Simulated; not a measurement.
# How long does r²SCAN take for ZrTiSi2?

The system is a crystal of composition ZrTiSi2. A relaxation of cell and atoms at the r²SCAN level (16 atoms, 6×6×6 k mesh) needed 8.0 min, on 2 threads of a virtual AMD Turin (Zen 5).

Starting cell: 16 atoms, space group Cc, edges of 6.352, 6.352 and 6.752 Å, angles of 90°, 90° and 108.4°, 16.16 Å³ per atom. Relaxation of cell and atoms, run with an electronic-structure code. Settings: plane waves to 500 eV with PAW; a 6×6×6 k mesh; no spin polarisation. r²SCAN took 8.0 min on 2 threads of a virtual AMD Turin (Zen 5). Result: relaxed volume 16.30 Å³/atom, no gap.

Starting cell: 16 atoms, space group P2_1/c, edges of 6.316, 6.316 and 6.699 Å, angles of 90°, 90° and 108.3°, 15.85 Å³ per atom. Relaxation of cell and atoms, computed with an electronic-structure code. Settings: plane waves to 420 eV with PAW; a 6×6×6 k mesh; no spin polarisation. PBEsol took 3.2 min on 2 threads of an Intel Xeon 6975P-C (Granite Rapids). Result: relaxed volume 15.97 Å³/atom, no gap.

The r²SCAN run was launched with `dft run input.yaml --threads 2 --pin off --max-ram 5120MiB --backend cpu --events-out ev --progress --plain --runs-dir out`.

Times are wall-clock times, each measured once on a shared host, where other jobs can slow it. The program was a development build of December 2026, and later builds may differ in speed. The results hold for the settings shown, and need not be converged.
